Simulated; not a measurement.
# How long does CCSD(T) take for C5H6FN?

C5H6FN (SMILES FC1=CN=CCC1) has 13 atoms, and is taken here as neutral and with spin multiplicity 1. A run at the CCSD(T)/def2-SVP level (128 basis functions) took 18 s, on 2 threads of an Intel Xeon Platinum 8375C (Ice Lake). Every run below took under a minute.

Neighbour distances: C–F 1.34 Å, C–N 1.28 to 1.41 Å, C–C 1.34 to 1.54 Å, C–H 1.09 to 1.11 Å. Single points, computed with an electronic-structure code. Each one ran with 2 threads of an Intel Xeon Platinum 8375C (Ice Lake).
- MP2 (def2-TZVPP, 301 functions; 7 frozen orbitals): 11 s; energy −348.05835 hartree, correlation energy −1.24663 hartree
- CCSD(T) (def2-SVP, 128 functions; 7 frozen orbitals): 18 s; energy −347.50292 hartree, correlation energy −1.09157 hartree

No ratio is drawn from the two times, since the runs differ in settings.

Another geometry was used too. Neighbour distances: C–F 1.35 Å, C–N 1.26 to 1.39 Å, C–C 1.33 to 1.53 Å, C–H 1.08 to 1.10 Å. Single point, run with an electronic-structure code. Settings: def2-SVP (128 functions); no search from other starts. r²SCAN-D4 took 1.7 s on 2 threads of an Intel Xeon Platinum 8375C (Ice Lake). Result: energy −348.24666 hartree.

The CCSD(T)/def2-SVP run was launched with `dft run input.yaml --threads 2 --pin off --max-ram 4350MiB --events-out events.jsonl --progress --plain --runs-dir runs`.

Times are wall-clock times, each measured once on a host shared with other jobs, which makes it rough. The times of the program are those of a development build of December 2026. Unless noted, its times include a search for a lower state from other starts. The results hold for the settings shown, and need not be converged.
